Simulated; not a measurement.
# How long does HSE06 take for Mo22GeS48?

The system is a supercell of composition Mo22GeS48 with a charge of −4 per cell. A run at the HSE06 level (71 atoms, 1×1×1 shifted k mesh) needed 24 s, on one NVIDIA H100 GPU and 4 threads of an AMD EPYC 7R13 (Zen 3). Every run below took under a minute.

Cell: 71 atoms, edges of 10.816, 10.816 and 12.083 Å, angles of 90°, 90° and 120°, 17.24 Å³ per atom. Single points with forces, computed with an electronic-structure code. Settings: a 1×1×1 shifted k mesh; no spin polarisation. Each one ran with one NVIDIA H100 GPU and 4 threads of an AMD EPYC 7R13 (Zen 3).
- r²SCAN (plane waves to 500 eV with PAW (an earlier set)): 4.0 s; gap 0.29 eV, largest force 0.337 eV/Å
- HSE06 (plane waves to 420 eV with PAW (an earlier set)): 24 s; largest force 0.637 eV/Å

No cost ratio is given, since the runs differ in settings. At one k point in this cell, the results of HSE06 may be off.

Times are wall-clock times, each measured once on a shared host, where other jobs can slow it. Other jobs may have used the GPU too. The times of the program are those of a development build of December 2026. Gaps lie between the cell's highest filled and lowest empty level on the k mesh. The results hold for the settings shown, and need not be converged.
